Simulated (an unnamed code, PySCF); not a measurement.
# How long does CCSD(T) take for C5H8B2O?

C5H8B2O (SMILES BOBC1=CCC=C1) has 16 atoms, and is taken here as neutral and with spin multiplicity 1. A run at the CCSD(T)/def2-SVP level (152 basis functions) took 63 s in the unnamed code, on 4 threads of an Arm Neoverse N1.

Neighbour distances include: B–O 1.33 to 1.35 Å, C–C 1.35 to 1.50 Å, B–C 1.55 Å, C–H 1.09 to 1.11 Å. Single points, computed with the unnamed code. Each run used 4 threads of an Arm Neoverse N1.

| Method | Basis | Energy (hartree) | Correlation energy (hartree) | Wall time | Notes |
| --- | --- | --- | --- | --- | --- |
| MP2 | def2-TZVPP (360 functions) | −319.61703 | −1.22101 | 18 s | 8 frozen orbitals |
| CCSD(T) | def2-SVP (152 functions) | −319.14712 | −1.10424 | 63 s | 8 frozen orbitals |

No ratio is drawn from the two times, since the runs differ in settings.

Another geometry was used too. Neighbour distances include: B–O 1.29 to 1.30 Å, C–C 1.34 to 1.49 Å, B–C 1.56 Å, C–H 1.08 to 1.09 Å. NMR calculation with field gradients, run with PySCF 2.14.0 (with in-house routines). Settings: pcSseg-1 (176 functions); density fitting; PBE0. Result: mean C shielding 57.0 ppm, mean H shielding 26.10 ppm, HOMO–LUMO gap 5.31 eV.

Neighbour distances include: B–O 1.29 to 1.30 Å, C–C 1.34 to 1.49 Å, B–C 1.56 Å, C–H 1.08 to 1.09 Å. Single point, computed with the unnamed code. Settings: def2-SVP (152 functions); no search from other starts. r²SCAN-D4 took 3.3 s on 4 threads of an Arm Neoverse N1. Result: energy −319.87522 hartree.

The CCSD(T)/def2-SVP run was launched with `dft run input.yaml --threads 4 --pin off --max-ram 7830MiB --events-out events.jsonl --progress --plain --runs-dir runs`.

Times are wall-clock times, each measured once on a shared host, where other jobs can slow it. The times of the unnamed code are those of a development build of December 2026. Unless noted, its times include a search for a lower state from other starts. Results belong to these settings; their convergence is not shown here.
